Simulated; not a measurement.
# Timings for C2H6B2FLi: MP2 and CCSD(T)

C2H6B2FLi has 12 atoms, and is taken here as neutral and with spin multiplicity 1. A run at the CCSD(T)/def2-SVP level (109 basis functions) needed 14 s, on 2 threads of an Intel Xeon at 2.7 GHz. Every run below took under a minute.

Neighbour distances include: B–F 1.43 Å, Li–F 1.80 Å, B–C 1.49 to 1.62 Å, Li–C 2.09 to 2.18 Å. Single points, run with an electronic-structure code. Each run used 2 threads of an Intel Xeon at 2.7 GHz.

| Method | Basis | Energy (hartree) | Correlation energy (hartree) | Wall time | Notes |
| --- | --- | --- | --- | --- | --- |
| MP2 | def2-TZVPP (258 functions) | −236.51208 | −0.84803 | 7.2 s | 5 frozen orbitals |
| CCSD(T) | def2-SVP (109 functions) | −236.11766 | −0.72139 | 14 s | 5 frozen orbitals |

No ratio is drawn from the two times, since the runs differ in settings.

The CCSD(T)/def2-SVP run was launched with `dft run input.yaml --threads 2 --pin off --max-ram 4350MiB --events-out events.jsonl --progress --plain --runs-dir runs`.

Times are wall-clock times, each measured once on a host shared with other jobs, which makes it rough. The times of the program are those of a development build of December 2026. Unless noted, its times include a search for a lower state from other starts. The results hold for the settings shown, and need not be converged.
